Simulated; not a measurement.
How long does CCSD(T) take for CH4BOS?

CH4BOS has 8 atoms, and is taken here with a charge of +1 and with spin multiplicity 1. A run at the CCSD(T)/def2-TZVPP level (191 basis functions) needed 63 s, on 2 threads of an Arm Neoverse V1. Every run below took under five minutes.

Neighbour distances include: B–S 1.70 Å, C–O 1.47 Å, B–C 1.40 Å, S–H 1.35 Å. Single points, computed with an electronic-structure code. Settings: def2-TZVPP (191 functions). Each one ran with 2 threads of an Arm Neoverse V1.

Method     Energy (hartree)  Correlation energy (hartree)  HOMO–LUMO gap (eV)  Wall time  Notes
PBE-D4     −538.16410        –                             –                   2.2 s
r²SCAN-D4  −538.39619        –                             –                   4.8 s
B3LYP-D4   −538.53448        –                             –                   3.3 s
PBE0-D4    −538.20253        –                             5.32                3.3 s
ωB97M-V    −538.42593        –                             –                   10 s
CCSD(T)    −537.74444        −0.72408                      –                   63 s       8 frozen orbitals

On like hardware and at like settings, r²SCAN-D4 took about 2.2 times as long as PBE-D4, ωB97M-V about 4.6 times and CCSD(T) about 29 times.

The CCSD(T) run was launched with:
    dft run in.yaml --threads 2 --pin off --events-out ev --progress --plain --max-ram 4352MiB

Each time is the wall time of a single run on a shared host, where other jobs can slow it. The program was a development build of December 2026, and later builds may differ in speed. Unless noted, its times include a search for a lower state from other starts. The results hold for the settings shown, and need not be converged.
